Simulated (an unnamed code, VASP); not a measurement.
Mg2TeS at 4 levels of theory: results, times and hardware

The system is a crystal of composition Mg2TeS. A run at the HSE06 level (8 atoms, 4×4×4 k mesh) needed 1.9 min in the unnamed code, on one NVIDIA H100 GPU and 2 threads of an AMD EPYC 7R13 (Zen 3).

Cell: 8 atoms, space group I-42d, edges of 7.383 Å, angles of 131.4°, 131.4° and 71.1°, 27.69 Å³ per atom. Single points with forces, stress and bands on a path, run with the unnamed code. Settings: no spin polarisation.

Method  Basis        k mesh  Gap (eV)  Pressure (GPa)  Largest force (eV/Å)  Wall time  Hardware
PBE     PAW, 420 eV  6×6×6   2.48      0.8             0.022                 27 s       2 threads, AMD EPYC 7R13 (Zen 3)
r²SCAN  PAW, 500 eV  6×6×6   3.12      0.0             0.005                 29 s       2 threads, AMD EPYC 7R13 (Zen 3)
HSE06   PAW, 420 eV  4×4×4   3.35      −0.1            0.006                 1.9 min    1 × NVIDIA H100 + 2 threads, AMD EPYC 7R13 (Zen 3)
PBE0    PAW, 420 eV  4×4×4   4.01      −0.1            0.010                 1.9 min    1 × NVIDIA H100 + 2 threads, AMD EPYC 7R13 (Zen 3)

No ratio to PBE is drawn for r²SCAN, HSE06 or PBE0, since the runs differ in hardware or settings.

Starting cell: 8 atoms, space group I-42d, edges of 7.427 Å, angles of 131.4°, 131.4° and 71.2°, 28.19 Å³ per atom. Relaxation of cell and atoms, run with VASP 6.6.1. Settings: plane waves to 660 eV with PAW (Mg, S, Te); a 6×6×6 k mesh; no spin polarisation. r²SCAN result: relaxed volume 27.58 Å³/atom, gap 3.12 eV.

r²SCAN includes a first relaxation with PBE.

Each step of the r²SCAN (VASP) run was launched with:
    mpirun -np 1 vasp_std > vasp.out

Each time is the wall time of a single run on a host shared with other jobs, which makes it rough. Other jobs may have used the GPU too. The times of the unnamed code are those of a development build of December 2026. Gaps are read on the k mesh, which can miss the band edges. Results belong to these settings; their convergence is not shown here.
